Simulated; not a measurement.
# Fe3Ga at 3 levels of theory: results, times and hardware

The system is a crystal of composition Fe3Ga. A run at the r²SCAN level (8 atoms, 6×6×4 k mesh) needed 1.7 min, on 1 thread of an Arm Neoverse V1. Every run below took under five minutes.

Cell: 8 atoms, space group P6_3/mmc, edges of 5.164, 5.164 and 4.218 Å, angles of 90°, 90° and 120°, 12.18 Å³ per atom. Single points with forces, stress and populations, run with an electronic-structure code. Settings: spin-polarised.
- LDA (plane waves to 420 eV with PAW; 9×9×8 mesh; also Bader charges and fields on a grid): 1.8 min on 2 threads of an Arm Neoverse V1; no gap, pressure −15.6 GPa, largest force 0.148 eV/Å, net moment 13.07 μB
- PBE (plane waves to 420 eV with PAW; 6×6×4 mesh): 27 s on 1 thread of an AMD EPYC 7B13 (Zen 3); no gap, pressure −0.6 GPa, largest force 0.007 eV/Å, net moment 13.18 μB
- r²SCAN (plane waves to 500 eV with PAW; 6×6×4 mesh): 1.7 min on 1 thread of an Arm Neoverse V1; no gap, pressure −0.4 GPa, largest force 0.001 eV/Å, net moment 14.67 μB

No ratio to PBE is drawn for r²SCAN, since the runs differ in hardware and settings.

The r²SCAN run was launched with `dft run input.yaml --threads 1 --pin off --max-ram 2560MiB --backend cpu --events-out ev --progress --plain --runs-dir out`.

Each time is the wall time of a single run on a host shared with other jobs, which makes it rough. The program was a development build of December 2026, and later builds may differ in speed. With spin, its times can include a search for a lower state. Some runs may not have reached the lowest state. Results belong to these settings; their convergence is not shown here.
